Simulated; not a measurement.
# What PBE and r²SCAN cost for Zr7SiO16

The system is a periodic cell of composition Zr7SiO16. A relaxation of cell and atoms at the r²SCAN level (24 atoms, 2×4×4 k mesh) finished in 2.1 min, on 8 threads of an Intel Xeon Platinum 8259CL (Cascade Lake). Every run below took under five minutes.

Starting cell: 24 atoms, space group P222, edges of 10.124, 5.062 and 5.203 Å, angles of 90°, 11.11 Å³ per atom. Relaxations of cell and atoms, computed with an electronic-structure code. Settings: a 2×4×4 k mesh; no spin polarisation.
- PBE (plane waves to 420 eV with PAW (an earlier set)): 59 s on 8 threads of an Intel Xeon Platinum 8375C (Ice Lake); relaxed volume 11.20 Å³/atom, gap 3.92 eV
- PBEsol (plane waves to 420 eV with PAW (an earlier set)): 47 s on 8 threads of an Intel Xeon Platinum 8375C (Ice Lake); relaxed volume 10.82 Å³/atom, gap 3.98 eV
- r²SCAN (plane waves to 500 eV with PAW (an earlier set)): 2.1 min on 8 threads of an Intel Xeon Platinum 8259CL (Cascade Lake); relaxed volume 10.98 Å³/atom, gap 4.46 eV

No ratio to PBE is drawn for r²SCAN, since the runs differ in hardware and settings.

The r²SCAN run was launched with `dft run input.yaml --threads 8 --pin off --max-ram 24576MiB --backend cpu --events-out ev --progress --plain --runs-dir out`.

Times are wall-clock times, each measured once on a shared host, where other jobs can slow it. The program was a development build of December 2026, and later builds may differ in speed. Gaps are read on the k mesh, which can miss the band edges. Results belong to these settings; their convergence is not shown here.
